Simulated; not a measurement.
# What HF and r²SCAN cost for CF4Si

CF4Si has 6 atoms, and is taken here as neutral and with spin multiplicity 1. A run at the r²SCAN-D4/def2-SVP level (88 basis functions) took 5.1 s, on 1 thread of an AMD EPYC (Zen 3). Every run below took under ten seconds.

Neighbour distances: Si–F 1.61 to 1.63 Å, C–F 1.31 Å. No bond of normal length joins CF2 and SiF2, which come within 2.19 Å. Single points, run with an electronic-structure code. Each run used 1 thread of an AMD EPYC (Zen 3).
- r²SCAN-D4 (def2-SVP, 88 functions; no search from other starts): 5.1 s; energy −726.29534 hartree, HOMO–LUMO gap 3.15 eV
- HF (STO-3G, 34 functions): 0.52 s; energy −715.09376 hartree

No cost ratio is given, since the runs differ in settings.

The r²SCAN-D4/def2-SVP run was launched with `dft run input.yaml --threads 1 --pin off --max-ram 2610MiB --events-out events.jsonl --progress --plain --runs-dir runs`.

Each time is the wall time of a single run on a shared host, where other jobs can slow it. The times of the program are those of a development build of December 2026. Unless noted, its times include a search for a lower state from other starts. Results belong to these settings; their convergence is not shown here.
